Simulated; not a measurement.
# The cost of calculations on CHBFSi

CHBFSi has 5 atoms, and is taken here as neutral and with spin multiplicity 2. A run at the CCSD(T)/def2-TZVPP level (149 basis functions) needed 52 s, on 2 threads of an Arm Neoverse V2.

Neighbour distances include: Si–C 1.75 Å, B–Si 2.03 Å, B–F 1.30 Å, B–C 1.46 Å. Single points, run with an electronic-structure code. Settings: def2-TZVPP (149 functions); unrestricted. Each run used 2 threads of an Arm Neoverse V2.

| Method | Energy (hartree) | Correlation energy (hartree) | Wall time | Notes |
| --- | --- | --- | --- | --- |
| PBE-D4 | −452.60344 | – | 2.0 s |  |
| r²SCAN-D4 | −452.82326 | – | 5.5 s |  |
| B3LYP-D4 | −452.95692 | – | 2.8 s |  |
| PBE0-D4 | −452.63202 | – | 2.9 s |  |
| ωB97M-V | −452.86134 | – | 9.0 s |  |
| CCSD(T) | −452.17214 | −0.62712 | 52 s | 8 frozen orbitals |

No ratio to PBE-D4 is drawn for the higher levels, because of different settings or searches for a lower state.

The CCSD(T) run was launched with `dft run in.yaml --threads 2 --pin off --events-out ev --progress --plain --max-ram 4352MiB`.

Times are wall-clock times, each measured once on a shared host, where other jobs can slow it. The program was a development build of December 2026, and later builds may differ in speed. Unless noted, its times include a search for a lower state from other starts. Results belong to these settings; their convergence is not shown here.
